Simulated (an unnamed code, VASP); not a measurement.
# Timings for Li2ICl: PBE, G₀W₀@PBE and more

The system is a crystal of composition Li2ICl. A run at the G₀W₀@PBE level (4 atoms, 4×4×4 k mesh) needed 9.2 min in the unnamed code, on 2 threads of an Intel Xeon Platinum 8375C (Ice Lake).

Cell: 4 atoms, space group R-3m, edges of 6.823 Å, angles of 33.9°, 22.06 Å³ per atom. Single points, run with the unnamed code. Settings: no spin polarisation.

| Method | Basis | k mesh | Gap (eV) | Pressure (GPa) | Largest force (eV/Å) | Correlation energy (eV/atom) | Wall time | Hardware | Notes |
| --- | --- | --- | --- | --- | --- | --- | --- | --- | --- |
| PBE | PAW, 420 eV | 8×8×8 | 3.40 | 0.2 | 0.001 | – | 4.4 s | 2 threads, Arm Neoverse V1 | also forces, stress and bands on a path |
| r²SCAN | PAW, 500 eV | 6×6×6 | 4.06 | 0.0 | 0.000 | – | 4.8 s | 2 threads, Arm Neoverse V1 | also forces and stress |
| HSE06 | PAW, 420 eV | 4×4×4 | 4.40 | −0.1 | 0.011 | – | 42 s | 4 threads, Arm Neoverse V1 | also forces, stress and bands on a path |
| RPA@PBE | norm-conserving potentials, 1034 eV | 4×4×4 | – | – | – | −6.435 | 11 min | 1 × NVIDIA H100 + 2 threads, AMD EPYC 7R13 (Zen 3) | response to 212 eV, extrapolated |
| G₀W₀@HSE06 | PAW, 420 eV | 4×4×4 | 5.71 | – | – | – | 6.6 min | 2 threads, Intel Xeon Platinum 8375C (Ice Lake) | 331 empty bands; screening to 140 eV; contour deformation |
| G₀W₀@LDA | PAW, 420 eV | 4×4×4 | 5.08 | – | – | – | 2.0 min | 2 threads, Intel Xeon Platinum 8375C (Ice Lake) | 331 empty bands; screening to 140 eV; contour deformation |
| G₀W₀@PBE | PAW, 420 eV | 4×4×4 | 5.33 | – | – | – | 9.2 min | 2 threads, Intel Xeon Platinum 8375C (Ice Lake) | 609 empty bands; screening to 210 eV; contour deformation |

No ratio to PBE is drawn for the higher levels, since the runs differ in hardware or settings. The 5.71 eV of G₀W₀@HSE06 is a quasiparticle gap; its starting point has 4.40 eV.

The cell is the same as above. Single points, run with VASP 6.6.1. Settings: a 4×4×4 k mesh; no spin polarisation.

| Method | Basis | Gap (eV) | Pressure (GPa) | Largest force (eV/Å) | Hardware | Notes |
| --- | --- | --- | --- | --- | --- | --- |
| PBE | PAW (Cl, I, Li_sv), 750 eV | 3.40 | 0.3 | 0.001 | 1 MPI rank, Intel Xeon | also forces, stress and fields on a grid |
| r²SCAN | PAW (Cl, I, Li_sv), 520 eV | 4.09 | – | 0.002 | 1 MPI rank, Intel Xeon Platinum 8488C (Sapphire Rapids) | also forces, stress and fields on a grid |
| HSE06 | PAW (Cl, I, Li_sv), 650 eV | 4.41 | −0.2 | 0.012 | 1 MPI rank, Intel Xeon | also forces and stress |
| G₀W₀@LDA | PAW (Cl_GW, I_GW, Li_GW), 500 eV | 4.81 | – | – | 1 MPI rank, Intel Xeon | 239 bands; screening to 60 eV; PRECFOCK = Fast |

The 4.81 eV of G₀W₀@LDA is a quasiparticle gap; its starting point has 3.12 eV.

The G₀W₀@PBE run was launched with `dft run input.yaml --threads 2 --pin off --max-ram 3686MiB --backend cpu --events-out ev --progress --plain --runs-dir out`.

Times are wall-clock times, each measured once on a shared host, where other jobs can slow it. Other jobs may have used the GPU too. The unnamed code was a development build of December 2026, and later builds may differ in speed. Gaps are read on the k mesh, which can miss the band edges. The results hold for the settings shown, and need not be converged.
